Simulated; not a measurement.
B2H4O2 at 3 levels of theory: results, times and hardware

B2H4O2 (SMILES OBBO) has 8 atoms, and is taken here as neutral and with spin multiplicity 1. A run at the CCSD(T)/def2-TZVP level (148 basis functions) needed 74 s, on 1 thread of an AMD EPYC (Zen 3). Every run below took under five minutes.

Neighbour distances: B–O 1.34 Å, B–B 1.71 Å, O–H 0.96 Å, B–H 1.18 to 1.19 Å. Single points, computed with an electronic-structure code. Hardware for each run: 1 thread of an AMD EPYC (Zen 3).

Method     Basis                    Energy (hartree)  Wall time  Notes
r²SCAN-D4  def2-SVP (76 functions)  −202.34624        5.8 s      no search from other starts
HF         STO-3G (24 functions)    −198.82137        1.3 s

No cost ratio is given, since the runs differ in settings. A busy host probably lengthened the run of r²SCAN-D4/def2-SVP.

Another geometry was used too. Neighbour distances: B–O 1.37 Å, B–B 1.71 Å, O–H 0.98 Å, B–H 1.23 Å. Single point, run with an electronic-structure code. Settings: def2-TZVP (148 functions). CCSD(T) (4 frozen orbitals) took 74 s on 1 thread of an AMD EPYC (Zen 3). Result: energy −202.29697 hartree, correlation energy −0.71868 hartree.

The CCSD(T)/def2-TZVP run was launched with:
    dft run input.yaml --threads 1 --pin off --max-ram 2610MiB --events-out events.jsonl --progress --plain --runs-dir runs

Times are wall-clock times, each measured once on a host shared with other jobs, which makes it rough. The program was a development build of December 2026, and later builds may differ in speed. Unless noted, its times include a search for a lower state from other starts. Results belong to these settings; their convergence is not shown here.
